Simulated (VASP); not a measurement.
# What PBE and r²SCAN cost for RhCd

The system is a crystal of composition RhCd. A run at the r²SCAN level (2 atoms, 11×11×9 k mesh) took 2.8 min in VASP, with 1 MPI rank on an AMD EPYC 7R13 (Zen 3).

Cell: 2 atoms, space group P4/mmm, edges of 3.006, 3.006 and 3.605 Å, angles of 90°, 16.29 Å³ per atom. Single point with forces and stress, computed with VASP 6.6.1. Settings: plane waves to 550 eV with PAW (Cd, Rh_pv); an 11×11×9 k mesh; no spin polarisation. r²SCAN took 2.8 min with 1 MPI rank on an AMD EPYC 7R13 (Zen 3). Result: no gap, pressure 1.6 GPa.

The time of r²SCAN includes a first step with PBE, which took 38 s. A busy host probably lengthened the run of r²SCAN.

Another cell: 2 atoms, space group P4/mmm, edges of 2.996, 2.996 and 3.593 Å, angles of 90°, 16.12 Å³ per atom. Single point with forces, stress and fields on a grid, run with VASP 6.6.1. Settings: plane waves to 520 eV with PAW (Cd, Rh_pv); a 6×6×5 shifted k mesh; no spin polarisation. PBE took 4.9 s with 1 MPI rank on an Intel Xeon 6975P-C (Granite Rapids). Result: no gap, pressure 7.5 GPa.

Each step of the r²SCAN run was launched with `mpirun -np 1 vasp_std > vasp.out`.

Times are wall-clock times, each measured once on a host shared with other jobs, which makes it rough. Results belong to these settings; their convergence is not shown here.
